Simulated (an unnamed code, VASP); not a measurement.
# SrPdAg: LDA and r²SCAN

The system is a crystal of composition SrPdAg. A relaxation of cell and atoms at the r²SCAN+U level (6 atoms, 9×9×5 k mesh) needed 5.6 min in the unnamed code, on 2 threads of an Arm Neoverse N1, building on an earlier run.

Starting cell: 6 atoms, space group P6_3/mmc, edges of 4.535, 4.535 and 7.887 Å, angles of 90°, 90° and 120°, 23.41 Å³ per atom. Relaxation of cell and atoms, computed with the unnamed code. Further output: DOS, Bader charges, populations and fields on a grid. Settings: plane waves to 500 eV with PAW; a 9×9×5 k mesh; no spin polarisation; started from an earlier run. r²SCAN+U (U = 3.11 eV on Pd) took 5.6 min on 2 threads of an Arm Neoverse N1. Result: relaxed volume 24.92 Å³/atom, no gap.

Starting cell: 6 atoms, space group P6_3/mmc, edges of 4.564, 4.564 and 7.938 Å, angles of 90°, 90° and 120°, 23.87 Å³ per atom. Relaxation of cell and atoms, run with VASP 6.6.1. Settings: plane waves to 500 eV with PAW (Ag, Pd, Sr_sv); a 5×5×3 k mesh; no spin polarisation; LDA. Result: relaxed volume 22.86 Å³/atom, no gap.

The r²SCAN+U run was launched with `dft run input.yaml --threads 2 --pin off --max-ram 2560MiB --backend cpu --events-out ev --progress --plain --runs-dir out`.

Each time is the wall time of a single run on a shared host, where other jobs can slow it. The unnamed code was a development build of December 2026, and later builds may differ in speed. The results hold for the settings shown, and need not be converged.
